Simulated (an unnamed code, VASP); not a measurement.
# How long does r²SCAN take for SbAs?

The system is a crystal of composition SbAs. A run at the r²SCAN level (2 atoms, 9×9×9 k mesh) needed 3.1 min in VASP, with 1 MPI rank on an Intel Xeon Platinum 8259CL (Cascade Lake).

Cell: 2 atoms, space group F-43m, edges of 4.632 Å, angles of 60°, 35.13 Å³ per atom. Single points, computed with VASP 6.6.1. Settings: a 9×9×9 k mesh; no spin polarisation. Hardware for each run: 1 MPI rank on an Intel Xeon Platinum 8259CL (Cascade Lake).
- PBE (plane waves to 500 eV with PAW (As, Sb)): 46 s; no gap, pressure 0.0 GPa
- PBEsol (plane waves to 500 eV with PAW (As, Sb)): 42 s; no gap, pressure −1.8 GPa
- r²SCAN (plane waves to 550 eV with PAW (As, Sb); also fields on a grid): 3.1 min; no gap, pressure −0.9 GPa

No ratio to PBE is drawn for r²SCAN, since the runs differ in settings. The time of r²SCAN includes a first step with PBE, which took 48 s.

Starting cell: 2 atoms, space group F-43m, edges of 4.285 Å, angles of 60°, 27.82 Å³ per atom. Relaxation of cell and atoms, computed with the unnamed code. Settings: plane waves to 500 eV with PAW; a 6×6×6 k mesh; no spin polarisation; r²SCAN. Result: relaxed volume 34.52 Å³/atom, no gap.

Each step of the r²SCAN (VASP) run was launched with `mpirun -np 1 vasp_std > vasp.out`.

Each time is the wall time of a single run on a host shared with other jobs, which makes it rough. The unnamed code was a development build of December 2026. The results hold for the settings shown, and need not be converged.
